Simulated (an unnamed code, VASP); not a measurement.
# How long does LC-ωPBE take for ThAs2?

The system is a crystal of composition ThAs2. A run at the LC-ωPBE level (6 atoms, 4×4×2 k mesh) finished in 77 s in the unnamed code, on 8 threads of an Arm Neoverse V1.

Cell: 6 atoms, space group P4/nmm, edges of 4.114, 4.114 and 8.457 Å, angles of 90°, 23.86 Å³ per atom. Single points with forces, stress, populations and fields on a grid, run with the unnamed code. Settings: plane waves to 420 eV with PAW; a 4×4×2 k mesh; no spin polarisation. Each run used 8 threads of an Arm Neoverse V1.

| Method | Gap (eV) | Pressure (GPa) | Largest force (eV/Å) | Wall time | Notes |
| --- | --- | --- | --- | --- | --- |
| PBE | none | 1.0 | 0.044 | 1.5 s |  |
| LC-ωPBE | none | −2.8 | 0.157 | 77 s | also DOS |

No cost ratio is given, since the runs differ in settings.

Another cell: 6 atoms, space group P4/nmm, edges of 4.142, 4.142 and 8.692 Å, angles of 90°, 24.85 Å³ per atom. Single point with forces and stress, run with VASP 6.6.1. Settings: plane waves to 800 eV with PAW (As, Th); a 6×6×3 k mesh; no spin polarisation; r²SCAN with 1 MPI rank on an Intel Xeon. Result: no gap, pressure −2.1 GPa, largest force 0.149 eV/Å.

The LC-ωPBE run was launched with `dft run input.yaml --threads 8 --pin off --max-ram 12288MiB --backend cpu --events-out ev --progress --plain --runs-dir out`.

Times are wall-clock times, each measured once on a host shared with other jobs, which makes it rough. The times of the unnamed code are those of a development build of December 2026. Results belong to these settings; their convergence is not shown here.
